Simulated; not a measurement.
# The cost of calculations on B32P31I

The system is a supercell of composition B32P31I with a charge of −1 per cell. A run at the HSE06 level (64 atoms, 1×1×1 shifted k mesh) finished in 4.3 min, on 7 threads of an Arm Neoverse V2. Every run below took under five minutes.

Cell: 64 atoms, edges of 9.040 Å, angles of 90°, 11.54 Å³ per atom. Single point with forces, populations and analysis of states, computed with an electronic-structure code. Settings: plane waves to 420 eV with PAW; a 1×1×1 shifted k mesh; spin-polarised; symmetry off. HSE06 took 4.3 min on 7 threads of an Arm Neoverse V2. Result: largest force 0.144 eV/Å.

At one k point in this cell, the results of HSE06 may be off.

Starting cell: 64 atoms, edges of 9.040 Å, angles of 90°, 11.54 Å³ per atom. Its atoms' positions may differ from those above. Relaxation of the atoms, run with an electronic-structure code. Further output: populations. Settings: plane waves to 420 eV with PAW; a 1×1×1 shifted k mesh; spin-polarised; symmetry off. PBEsol took 72 s on 7 threads of an Arm Neoverse V2. Result: gap 0.08 eV, net moment 0.99 μB.

The HSE06 run was launched with `dft run in.yaml --threads 7 --pin off --max-ram 13300MiB --runs-dir r --events-out ev --progress --plain`.

Each time is the wall time of a single run on a host shared with other jobs, which makes it rough. The times of the program are those of a development build of December 2026. With spin, its times can include a search for a lower state. Gaps lie between the cell's highest filled and lowest empty level on the k mesh. Some runs may not have reached the lowest state. Results belong to these settings; their convergence is not shown here.
